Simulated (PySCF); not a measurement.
# Timings for C5H10OSi: CAM-B3LYP and PBE0

C5H10OSi (SMILES CC#CC[SiH2]OC) has 17 atoms, and is taken here as neutral and with spin multiplicity 1. An NMR calculation at the PBE0/pcSseg-1 level (176 basis functions) finished in 16 s in PySCF, on 1 thread of an Arm Neoverse V2. Every run below took under a minute.

Neighbour distances include: Si–O 1.67 Å, Si–C 1.88 Å, C–O 1.40 Å, C–C 1.21 to 1.45 Å. NMR calculations, computed with PySCF 2.14.0 (with in-house routines). Settings: pcSseg-1 (176 functions); density fitting. Each one ran with 1 thread of an Arm Neoverse V2.
- CAM-B3LYP: 27 s; mean C shielding 138.7 ppm, mean H shielding 28.49 ppm, HOMO–LUMO gap 10.15 eV
- PBE0 (continuum solvent, water): 16 s; mean C shielding 140.8 ppm, mean H shielding 28.24 ppm, HOMO–LUMO gap 7.92 eV

No ratio is drawn from the two times, since the runs differ in settings.

Times are wall-clock times, each measured once on a shared host, where other jobs can slow it. Results belong to these settings; their convergence is not shown here.
